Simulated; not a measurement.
# How long does r²SCAN take for C2H7FSn?

C2H7FSn (SMILES C[CH2][SnH2][F]) has 11 atoms, and is taken here as neutral and with spin multiplicity 3, which need not be its ground state. A run at the r²SCAN-D4/def2-SVP level (103 basis functions) needed 4.8 s, on 2 threads of an Arm Neoverse V1. Every run below took under ten seconds.

Neighbour distances include: Sn–F 1.96 Å, Sn–C 2.19 Å, C–C 1.51 Å, Sn–H 1.70 to 1.71 Å. Single point, computed with an electronic-structure code. Settings: def2-SVP (103 functions); unrestricted; no search from other starts; core potential. r²SCAN-D4 took 4.8 s on 2 threads of an Arm Neoverse V1. Result: energy −394.20374 hartree.

Another geometry was used too. Neighbour distances include: Sn–F 1.93 Å, Sn–C 2.14 Å, C–C 1.52 Å, Sn–H 1.71 Å. Single point, computed with an electronic-structure code. Settings: STO-3G (49 functions); unrestricted. wPBEh took 3.9 s on 4 threads of an Arm Neoverse V1. Result: energy −6142.43458 hartree.

The r²SCAN-D4/def2-SVP run was launched with `dft run input.yaml --threads 2 --pin off --max-ram 4350MiB --events-out events.jsonl --progress --plain --runs-dir runs`.

Each time is the wall time of a single run on a shared host, where other jobs can slow it. The times of the program are those of a development build of December 2026. Unless noted, its times include a search for a lower state from other starts. Results belong to these settings; their convergence is not shown here.
